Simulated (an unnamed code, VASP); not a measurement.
How long does PBEsol0 take for FeO2?

The system is a crystal of composition FeO2. A run at the PBEsol0 level (3 atoms, 5×5×3 k mesh) needed 59 s in the unnamed code, on one NVIDIA H100 GPU and 2 threads of an AMD EPYC 7R13 (Zen 3).

Cell: 3 atoms, space group P-3m1, edges of 2.991, 2.991 and 4.828 Å, angles of 90°, 90° and 120°, 12.47 Å³ per atom. Single points with forces and stress, run with the unnamed code. Settings: plane waves to 420 eV with PAW; spin-polarised.

Method   k mesh   Gap (eV)  Pressure (GPa)  Largest force (eV/Å)  Net moment (μB)  Wall time  Hardware                                                 Notes
PBEsol   10×10×6  none      −25.0           1.623                 2.00             21 s       2 threads, Intel Xeon at 2.5 GHz (Skylake/Cascade Lake)  also bands on a path and band characters
RPBE     10×10×6  none      −15.5           1.052                 2.00             30 s       2 threads, Intel Xeon at 2.5 GHz (Skylake/Cascade Lake)  also bands on a path and band characters
PBEsol0  5×5×3    2.61      −26.3           1.925                 2.00             59 s       1 × NVIDIA H100 + 2 threads, AMD EPYC 7R13 (Zen 3)

No ratio to PBEsol is drawn for PBEsol0, since the runs differ in hardware and settings. The forces show that the atoms are well away from equilibrium.

Another cell: 3 atoms, space group P-3m1, edges of 2.830, 2.830 and 4.565 Å, angles of 90°, 90° and 120°, 10.55 Å³ per atom. Single points with forces, stress and populations, computed with VASP 6.6.1. Settings: spin-polarised.

Method    Basis                k mesh   Gap (eV)  Pressure (GPa)  Largest force (eV/Å)  Net moment (μB)  Notes
PBE       PAW (Fe, O), 600 eV  11×11×6  none      −21.7           2.802                 2.00
r²SCAN+U  PAW (Fe, O), 520 eV  8×8×4    none      −3.3            2.319                 4.00             U = 8 eV on Fe

The forces show that the atoms are well away from equilibrium.

The r²SCAN+U run was launched with:
    mpirun -np 1 vasp_std > vasp.out

Times are wall-clock times, each measured once on a host shared with other jobs, which makes it rough. Other jobs may have used the GPU too. The unnamed code was a development build of December 2026, and later builds may differ in speed. With spin, its times can include a search for a lower state. Gaps are read on the k mesh, which can miss the band edges. Some runs may not have reached the lowest state. The results hold for the settings shown, and need not be converged.
